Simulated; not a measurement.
# BSiH6: results and run times by method

BSiH6 has 8 atoms, and is taken here as neutral and with spin multiplicity 2. A run at the CCSD(T)/def2-TZVPP level (157 basis functions) needed 26 s, on 2 threads of an Arm Neoverse V2.

Neighbour distances: B–Si 2.10 Å, Si–H 1.48 to 1.49 Å, B–H 1.19 to 1.25 Å. The geometry need not be a minimum. Single points, computed with an electronic-structure code. Settings: unrestricted. Each one ran with 2 threads of an Arm Neoverse V2.

| Method | Basis | Energy (hartree) | Correlation energy (hartree) | Wall time | Notes |
| --- | --- | --- | --- | --- | --- |
| LDA | def2-TZVPP (157 functions) | −316.35906 | – | 0.85 s |  |
| PBE-D4 | def2-TZVPP (157 functions) | −317.67288 | – | 1.6 s |  |
| B97M-V | def2-TZVPP (157 functions) | −317.81267 | – | 7.0 s |  |
| r²SCAN-D4 | def2-TZVPP (157 functions) | −317.83293 | – | 3.6 s |  |
| HF | STO-3G (20 functions) | −313.35149 | – | 0.10 s |  |
| B3LYP-D4 | def2-TZVPP (157 functions) | −317.92043 | – | 1.9 s |  |
| PBE0-D4 | def2-TZVPP (157 functions) | −317.71533 | – | 1.8 s |  |
| ωB97M-V | def2-TZVPP (157 functions) | −317.81268 | – | 8.0 s |  |
| PBE-QIDH | def2-TZVPP (157 functions) | −317.62037 | – | 2.7 s | 6 frozen orbitals |
| MP2 | def2-QZVPP (307 functions) | −317.32285 | −0.27007 | 7.5 s | 6 frozen orbitals |
| RPA@PBE | def2-TZVPP (157 functions) | −317.54613 | −0.53333 | 2.4 s | 6 frozen orbitals |
| CCSD(T) | def2-TZVPP (157 functions) | −317.34997 | −0.30818 | 26 s | 6 frozen orbitals |

No ratio to PBE-D4/def2-TZVPP is drawn for the higher levels, because of different settings or searches for a lower state.

The CCSD(T)/def2-TZVPP run was launched with `dft run in.yaml --threads 2 --pin off --events-out ev --progress --plain --max-ram 4352MiB`.

Times are wall-clock times, each measured once on a host shared with other jobs, which makes it rough. The times of the program are those of a development build of December 2026. Unless noted, its times include a search for a lower state from other starts. Results belong to these settings; their convergence is not shown here.
